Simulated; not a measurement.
# What HF and r²SCAN cost for C5H9BSi

C5H9BSi (SMILES CC1=CC([SiH3])=CB1) has 16 atoms, and is taken here as neutral and with spin multiplicity 1. A run at the r²SCAN-D4/def2-SVP level (147 basis functions) took 4.5 s, on 2 threads of an Arm Neoverse V1.

Neighbour distances include: Si–C 1.88 Å, C–C 1.34 to 1.49 Å, B–C 1.56 to 1.59 Å, Si–H 1.46 to 1.47 Å. Single points, run with an electronic-structure code. Each one ran with 2 threads of an Arm Neoverse V1.

| Method | Basis | Energy (hartree) | HOMO–LUMO gap (eV) | Wall time | Notes |
| --- | --- | --- | --- | --- | --- |
| r²SCAN-D4 | def2-SVP (147 functions) | −509.80150 | 1.76 | 4.5 s | no search from other starts |
| HF | STO-3G (48 functions) | −502.18820 | – | 0.32 s |  |

No cost ratio is given, since the runs differ in settings.

The r²SCAN-D4/def2-SVP run was launched with `dft run input.yaml --threads 2 --pin off --max-ram 5220MiB --events-out events.jsonl --progress --plain --runs-dir runs`.

Times are wall-clock times, each measured once on a host shared with other jobs, which makes it rough. The times of the program are those of a development build of December 2026. Unless noted, its times include a search for a lower state from other starts. The results hold for the settings shown, and need not be converged.
